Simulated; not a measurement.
How long does r²SCAN take for GeNO2?

GeNO2 (SMILES [N-]1[O][Ge][O]1) has 4 atoms, and is taken here with a charge of −1 and with spin multiplicity 3, which need not be its ground state. A run at the r²SCAN-D4/def2-SVPD level (104 basis functions) needed 2.8 s, on 1 thread of an Intel Xeon 6975P-C (Granite Rapids).

Neighbour distances: Ge–O 2.05 Å, N–O 1.37 Å. Single points, computed with an electronic-structure code. Settings: unrestricted. Each run used 1 thread of an Intel Xeon 6975P-C (Granite Rapids).

Method     Basis                      Energy (hartree)  Wall time  Notes
r²SCAN-D4  def2-SVPD (104 functions)  −2281.62122       2.8 s      no search from other starts
HF         STO-3G (33 functions)      −2252.97092       0.36 s

No cost ratio is given, since the runs differ in settings. The highest filled level lies above zero in at least one run, where the extra charge is then held only by the finite basis.

The r²SCAN-D4/def2-SVPD run was launched with:
    dft run input.yaml --threads 1 --pin off --max-ram 2610MiB --events-out events.jsonl --progress --plain --runs-dir runs

Times are wall-clock times, each measured once on a shared host, where other jobs can slow it. The times of the program are those of a development build of December 2026. Unless noted, its times include a search for a lower state from other starts. Results belong to these settings; their convergence is not shown here.
